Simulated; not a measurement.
# Timings for C2H6Ga: r²SCAN, CCSD(T) and more

C2H6Ga (SMILES C[CH2][GaH+]) has 9 atoms, and is taken here with a charge of +1 and with spin multiplicity 1. A run at the CCSD(T)/def2-TZVP level (146 basis functions) took 41 s, on 1 thread of an Arm Neoverse V2. Every run below took under a minute.

Neighbour distances: Ga–C 1.96 Å, C–C 1.54 Å, Ga–H 1.56 Å, C–H 1.09 to 1.10 Å. Single points, computed with an electronic-structure code. Each run used 1 thread of an Arm Neoverse V2.

| Method | Basis | Energy (hartree) | Correlation energy (hartree) | HOMO–LUMO gap (eV) | Wall time | Notes |
| --- | --- | --- | --- | --- | --- | --- |
| PBE0 | def2-TZVPD (182 functions) | −2004.06438 | – | 6.61 | 7.5 s | also forces |
| CCSD(T) | def2-TZVP (146 functions) | −2002.83370 | −0.58951 | – | 41 s | 11 frozen orbitals |

No ratio is drawn from the two times, since the runs differ in settings.

Another geometry was used too. Neighbour distances: Ga–C 2.12 Å, C–C 1.51 Å, Ga–H 1.62 Å, C–H 1.09 to 1.10 Å. Single point, computed with an electronic-structure code. Settings: def2-SVP (90 functions); no search from other starts. r²SCAN-D4 took 3.0 s on 1 thread of an Arm Neoverse V2. Result: energy −2004.01088 hartree.

The CCSD(T)/def2-TZVP run was launched with `dft run input.yaml --threads 1 --pin off --max-ram 2610MiB --events-out events.jsonl --progress --plain --runs-dir runs`.

Times are wall-clock times, each measured once on a host shared with other jobs, which makes it rough. The times of the program are those of a development build of December 2026. Unless noted, its times include a search for a lower state from other starts. Results belong to these settings; their convergence is not shown here.
